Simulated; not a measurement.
# What PBE and CCSD(T) cost for C2H11B5

C2H11B5 has 18 atoms, and is taken here with a charge of +1 and with spin multiplicity 2. A run at the CCSD(T)/def2-SVP level (153 basis functions) finished in 2.5 min, on 4 threads of an Arm Neoverse V2, building on an earlier run. Every run below took under five minutes.

Neighbour distances: B–C 1.52 to 1.73 Å, B–B 1.76 to 1.84 Å, C–H 1.10 to 1.11 Å, B–H 1.21 to 1.38 Å. Single points, run with an electronic-structure code. Settings: unrestricted; no search from other starts. Each one ran with 4 threads of an Arm Neoverse V2.
- PBE-D4 (def2-TZVP, 283 functions; started from an earlier run): 7.0 s; energy −206.49437 hartree
- PBE0-D4 (def2-TZVP, 283 functions): 22 s; energy −206.53969 hartree
- B2PLYP (def2-TZVP, 283 functions; 7 frozen orbitals; started from an earlier run): 17 s; energy −206.55934 hartree
- CCSD(T) (def2-SVP, 153 functions; 7 frozen orbitals; started from an earlier run): 2.5 min; energy −205.89901 hartree, correlation energy −0.85279 hartree

No ratio to PBE-D4/def2-TZVP is drawn for PBE0-D4/def2-TZVP, B2PLYP/def2-TZVP or CCSD(T)/def2-SVP, because of different settings or a start from an earlier run. The T1 diagnostic reaches 0.048, so coupled cluster is less dependable here than usual.

The CCSD(T)/def2-SVP run was launched with `dft run in.yaml --threads 4 --pin off --events-out ev --progress --plain --max-ram 4787MiB`.

Times are wall-clock times, each measured once on a shared host, where other jobs can slow it. The program was a development build of December 2026, and later builds may differ in speed. The results hold for the settings shown, and need not be converged.
